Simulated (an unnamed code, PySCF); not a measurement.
The cost of calculations on GaNH3Cl3

GaNH3Cl3 (SMILES [NH3+][Ga-]([Cl])([Cl])[Cl]) has 8 atoms, and is taken here as neutral and with spin multiplicity 1. A run at the CCSD(T)/def2-TZVPP level (247 basis functions) finished in 3.6 min in the unnamed code, on 4 threads of an Arm Neoverse V2.

Neighbour distances: Ga–Cl 2.15 Å, Ga–N 2.07 Å, N–H 1.02 Å. Single points, run with the unnamed code. Each run used 4 threads of an Arm Neoverse V2.

Method     Basis                       Energy (hartree)  Correlation energy (hartree)  HOMO–LUMO gap (eV)  Dipole (D)  Wall time  Notes
BLYP-D4    def2-TZVPP (247 functions)  −3362.34559       –                             5.38                –           2.5 s
revPBE-D4  def2-TZVPP (247 functions)  −3361.89830       –                             5.60                –           2.2 s
B97M-V     def2-TZVPP (247 functions)  −3361.56321       –                             6.27                –           11 s
r²SCAN-D4  def2-TZVPP (247 functions)  −3362.17276       –                             6.41                6.24        6.0 s      also forces
HSE06-D4   def2-TZVPP (247 functions)  −3361.50962       –                             7.11                –           4.8 s
PBE0-D4    def2-TZVPP (247 functions)  −3361.53639       –                             7.88                –           4.3 s
ωB97X-V    def2-TZVPP (247 functions)  −3361.90092       –                             12.27               –           9.5 s
PBE-QIDH   def2-TZVPP (247 functions)  −3360.94387       –                             –                   –           6.5 s      25 frozen orbitals
MP2        def2-QZVPP (446 functions)  −3359.65777       −1.33632                      –                   –           22 s       25 frozen orbitals
RPA@PBE    def2-TZVPP (247 functions)  −3359.78339       −1.61695                      –                   –           5.5 s      25 frozen orbitals
CCSD(T)    def2-TZVPP (247 functions)  −3359.34770       −1.10632                      –                   –           3.6 min    25 frozen orbitals

On like hardware and at like settings, PBE-QIDH/def2-TZVPP took about 2.6 times as long as BLYP-D4/def2-TZVPP, RPA@PBE/def2-TZVPP about 2.2 times and CCSD(T)/def2-TZVPP about 87 times. No ratio to BLYP-D4/def2-TZVPP is drawn for r²SCAN-D4/def2-TZVPP or MP2/def2-QZVPP, since the runs differ in settings.

Another geometry was used too. Neighbour distances: Ga–Cl 2.16 Å, Ga–N 2.07 Å, N–H 1.02 Å. Single points, run with PySCF 2.14.0. Settings: def2-TZVPP (247 functions); density fitting. Hardware for each run: 2 threads of an Intel Xeon Platinum 8259CL (Cascade Lake).

Method     Energy (hartree)  HOMO–LUMO gap (eV)  Dipole (D)  Notes
PBE-D4     −3361.37710       5.59                6.08
r²SCAN-D4  −3362.17292       6.42                6.24
ωB97M-V    −3362.10564       11.74               6.19
PBE-QIDH   −3360.86306       –                   –           30 frozen orbitals

The CCSD(T)/def2-TZVPP run was launched with:
    dft run in.yaml --threads 4 --pin off --events-out ev --progress --plain --max-ram 10444MiB

Each time is the wall time of a single run on a host shared with other jobs, which makes it rough. The times of the unnamed code are those of a development build of December 2026. Unless noted, its times include a search for a lower state from other starts. Results belong to these settings; their convergence is not shown here.
